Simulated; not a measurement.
# The cost of calculations on C3Ge

C3Ge has 4 atoms, and is taken here as neutral and with spin multiplicity 1. A run at the CCSD(T)/def2-TZVPP level (141 basis functions) needed 13 s, on 4 threads of an Arm Neoverse V1, building on an earlier run. Every run below took under a minute.

Neighbour distances: Ge–C 1.96 Å, C–C 1.44 to 1.49 Å. Single points, computed with an electronic-structure code. Settings: no search from other starts. Each run used 4 threads of an Arm Neoverse V1.

| Method | Basis | Energy (hartree) | Correlation energy (hartree) | HOMO–LUMO gap (eV) | Dipole (D) | Wall time | Notes |
| --- | --- | --- | --- | --- | --- | --- | --- |
| PBE-D4 | def2-TZVP (141 functions) | −2190.67734 | – | 0.55 | 4.76 | 1.1 s | started from an earlier run; also forces |
| r²SCAN-D4 | def2-TZVP (141 functions) | −2191.04763 | – | 0.91 | – | 2.0 s | started from an earlier run |
| HF | 6-31G (54 functions) | −2188.31690 | – | 8.32 | – | 0.25 s |  |
| B3LYP-D4 | def2-TZVP (141 functions) | −2191.17669 | – | 2.18 | – | 1.1 s | started from an earlier run |
| PBE0-D4 | def2-TZVP (141 functions) | −2190.72558 | – | 2.61 | – | 1.1 s | started from an earlier run |
| ωB97M-V | def2-TZVP (141 functions) | −2190.98763 | – | 6.80 | – | 3.6 s | started from an earlier run |
| B2PLYP | def2-SVPD (98 functions) | −2190.25408 | – | – | – | 3.4 s | 12 frozen orbitals; also forces |
| MP2 | def2-TZVP (141 functions) | −2189.43187 | −0.64680 | – | – | 0.90 s | 12 frozen orbitals; started from an earlier run |
| RPA@PBE | def2-TZVP (141 functions) | −2189.73527 | −1.00004 | – | – | 4.5 s | 12 frozen orbitals; started from an earlier run |
| CCSD(T) | def2-TZVPP (141 functions) | −2189.47401 | −0.68894 | – | – | 13 s | 12 frozen orbitals; started from an earlier run |

No ratio to PBE-D4/def2-TZVP is drawn for the higher levels, since the runs differ in settings.

The CCSD(T)/def2-TZVPP run was launched with `dft run in.yaml --threads 4 --pin off --events-out ev --progress --plain --max-ram 3916MiB`.

Each time is the wall time of a single run on a shared host, where other jobs can slow it. The program was a development build of December 2026, and later builds may differ in speed. Results belong to these settings; their convergence is not shown here.
